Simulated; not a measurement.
# Timings for CH6FSi2: HF and r²SCAN

CH6FSi2 (SMILES [CH2][SiH](F)[SiH3]) has 10 atoms, and is taken here as neutral and with spin multiplicity 2. A run at the r²SCAN-D4/def2-SVP level (94 basis functions) needed 2.9 s, on 2 threads of an Arm Neoverse V1.

Neighbour distances include: Si–Si 2.33 Å, Si–F 1.62 Å, Si–C 1.82 Å, Si–H 1.46 to 1.47 Å. Single points, run with an electronic-structure code. Settings: unrestricted. Each run used 2 threads of an Arm Neoverse V1.

| Method | Basis | Energy (hartree) | Wall time | Notes |
| --- | --- | --- | --- | --- |
| r²SCAN-D4 | def2-SVP (94 functions) | −720.11963 | 2.9 s | no search from other starts |
| HF | STO-3G (34 functions) | −710.12593 | 0.16 s |  |

No ratio is drawn from the two times, since the runs differ in settings.

The r²SCAN-D4/def2-SVP run was launched with `dft run input.yaml --threads 2 --pin off --max-ram 4350MiB --events-out events.jsonl --progress --plain --runs-dir runs`.

Each time is the wall time of a single run on a shared host, where other jobs can slow it. The times of the program are those of a development build of December 2026. Unless noted, its times include a search for a lower state from other starts. Results belong to these settings; their convergence is not shown here.
